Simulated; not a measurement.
# C2H5Br3NNb at 8 levels of theory: results, times and hardware

C2H5Br3NNb has 12 atoms, and is taken here as neutral and with spin multiplicity 1. A run at the RPA@PBE/def2-TZVP level (307 basis functions) took 18 s, on 4 threads of an Arm Neoverse V2, building on an earlier run.

Neighbour distances include: Nb–Br 2.46 Å, Nb–N 1.74 Å, C–N 1.43 Å, C–C 1.53 Å. Single points, computed with an electronic-structure code. Settings: no search from other starts. Hardware for each run: 4 threads of an Arm Neoverse V2.

| Method | Basis | Energy (hartree) | Correlation energy (hartree) | HOMO–LUMO gap (eV) | Dipole (D) | Wall time | Notes |
| --- | --- | --- | --- | --- | --- | --- | --- |
| PBE-D4 | def2-TZVP (307 functions) | −7912.43496 | – | 3.16 | – | 6.5 s | core potential; started from an earlier run |
| r²SCAN-D4 | def2-TZVP (307 functions) | −7913.64243 | – | 3.48 | 2.76 | 16 s | core potential; started from an earlier run; also forces |
| HF | STO-3G (101 functions) | −11481.81541 | – | 11.97 | – | 1.2 s |  |
| B3LYP-D4 | def2-TZVP (307 functions) | −7913.84929 | – | 4.66 | – | 14 s | core potential; started from an earlier run |
| HSE06-D4 | def2-TZVP (307 functions) | −7912.67068 | – | 4.32 | – | 14 s | core potential; started from an earlier run |
| PBE0-D4 | def2-TZVP (307 functions) | −7912.66550 | – | 5.08 | – | 15 s | core potential; started from an earlier run |
| MP2 | def2-TZVP (307 functions) | −7908.78892 | −1.80485 | – | – | 18 s | 30 frozen orbitals; core potential; started from an earlier run |
| RPA@PBE | def2-TZVP (307 functions) | −7909.51826 | −2.64337 | – | – | 18 s | 30 frozen orbitals; core potential; started from an earlier run |

No ratio to PBE-D4/def2-TZVP is drawn for the higher levels, because of different settings or a start from an earlier run.

The RPA@PBE/def2-TZVP run was launched with `dft run in.yaml --threads 4 --pin off --events-out ev --progress --plain --max-ram 4787MiB`.

Each time is the wall time of a single run on a shared host, where other jobs can slow it. The times of the program are those of a development build of December 2026. Results belong to these settings; their convergence is not shown here.
